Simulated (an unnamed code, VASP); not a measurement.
The cost of calculations on HfS

The system is a crystal of composition HfS. A relaxation of cell and atoms at the B3LYP level (2 atoms, 5×5×4 k mesh) needed 82 s in the unnamed code, on 2 threads of an Arm Neoverse V1.

Starting cell: 2 atoms, space group P-6m2, edges of 3.385, 3.385 and 3.429 Å, angles of 90°, 90° and 120°, 17.02 Å³ per atom. Relaxations of cell and atoms, run with the unnamed code. Settings: no spin polarisation.

Method  Basis        k mesh    Relaxed volume (Å³/atom)  Gap (eV)  Wall time  Hardware                                                 Notes
PBE     PAW, 420 eV  9×9×8     17.26                     none      33 s       2 threads, Intel Xeon at 2.5 GHz (Skylake/Cascade Lake)  also fields on a grid
r²SCAN  PAW, 500 eV  12×12×12  17.12                     none      68 s       1 thread, Intel Xeon at 2.7 GHz
HF      PAW, 420 eV  5×5×4     18.48                     none      1.8 min    1 × NVIDIA H100 + 2 threads, AMD EPYC 7R13 (Zen 3)
B3LYP   PAW, 420 eV  5×5×4     17.74                     none      82 s       2 threads, Arm Neoverse V1
HSE06   PAW, 420 eV  5×5×4     17.04                     none      83 s       1 × NVIDIA H100 + 2 threads, AMD EPYC 7R13 (Zen 3)
PBE0    PAW, 420 eV  5×5×4     17.04                     none      3.1 min    1 × NVIDIA H100 + 2 threads, AMD EPYC 7R13 (Zen 3)       also fields on a grid

No ratio to PBE is drawn for the higher levels, since the runs differ in hardware and settings.

The cell is the same as at the start above. Single points with forces and stress, run with VASP 6.6.1. Settings: a 6×6×6 k mesh; no spin polarisation.

Method  Basis                   Gap (eV)  Pressure (GPa)  Hardware                                                Notes
PBE     PAW (Hf_pv, S), 520 eV  none      1.4             1 MPI rank, AMD EPYC 7R13 (Zen 3)
r²SCAN  PAW (Hf_pv, S), 520 eV  none      −0.1            1 MPI rank, Intel Xeon Platinum 8559C (Emerald Rapids)  also fields on a grid
HSE06   PAW (Hf_pv, S), 400 eV  none      −2.3            1 MPI rank, AMD EPYC 7R13 (Zen 3)

The B3LYP run was launched with:
    dft run input.yaml --threads 2 --pin off --max-ram 5632MiB --backend cpu --events-out ev --progress --plain --runs-dir out

Times are wall-clock times, each measured once on a shared host, where other jobs can slow it. Other jobs may have used the GPU too. The unnamed code was a development build of December 2026, and later builds may differ in speed. The 5×5×4 mesh is coarse, and a denser one would cost more. The results hold for the settings shown, and need not be converged.
